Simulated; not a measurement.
# C12H26O: results and run times by method

C12H26O (SMILES CCCCCCCCCCCCO) has 39 atoms, and is taken here as neutral and with spin multiplicity 1. A run at the CCSD(T)/def2-SVP level (312 basis functions) needed 12 s, on one NVIDIA H100 GPU and 11 threads of an AMD EPYC 7R13 (Zen 3). Every run below took under a minute.

Neighbour distances: C–O 1.41 Å, C–C 1.52 to 1.53 Å, O–H 0.96 Å, C–H 1.09 to 1.10 Å. Single points, computed with an electronic-structure code. Each one ran with one NVIDIA H100 GPU and 11 threads of an AMD EPYC 7R13 (Zen 3).

| Method | Basis | Energy (hartree) | Correlation energy (hartree) | HOMO–LUMO gap (eV) | Dipole (D) | Wall time | Notes |
| --- | --- | --- | --- | --- | --- | --- | --- |
| LDA | def2-TZVPP (767 functions) | −543.34168 | – | 5.81 | – | 3.4 s |  |
| BLYP-D4 | def2-TZVPP (767 functions) | −548.12288 | – | 5.90 | – | 3.2 s |  |
| B97M-V | def2-TZVPP (767 functions) | −548.37124 | – | 6.58 | – | 5.5 s |  |
| r²SCAN-D4 | def2-TZVPP (767 functions) | −548.04306 | – | 6.84 | 1.80 | 4.0 s | also forces |
| HSE06-D4 | def2-TZVPP (767 functions) | −547.69861 | – | 7.62 | – | 3.7 s |  |
| PBE0-D4 | def2-TZVPP (767 functions) | −547.73478 | – | 8.40 | – | 3.7 s |  |
| ωB97X-V | def2-TZVPP (767 functions) | −548.22927 | – | 12.73 | – | 4.6 s |  |
| B2PLYP | def2-TZVPP (767 functions) | −547.85848 | – | – | – | 6.0 s | 13 frozen orbitals |
| MP2 | def2-TZVPP (767 functions) | −546.97288 | −2.34784 | – | – | 3.8 s | 13 frozen orbitals |
| RPA@PBE | def2-TZVPP (767 functions) | −548.40768 | −3.90605 | – | – | 8.0 s | 13 frozen orbitals |
| CCSD(T) | def2-SVP (312 functions) | −546.16994 | −2.14171 | – | – | 12 s | 13 frozen orbitals |

No ratio to LDA/def2-TZVPP is drawn for the higher levels, because of different settings or a GPU on a shared host.

The CCSD(T)/def2-SVP run was launched with `dft run in.yaml --threads 11 --pin off --events-out ev --progress --plain --max-ram 174080MiB --backend cuda --devices 0, --max-vram 75GiB`.

Times are wall-clock times, each measured once on a shared host, where other jobs can slow it. The times of the program are those of a development build of December 2026. Unless noted, its times include a search for a lower state from other starts. Results belong to these settings; their convergence is not shown here.
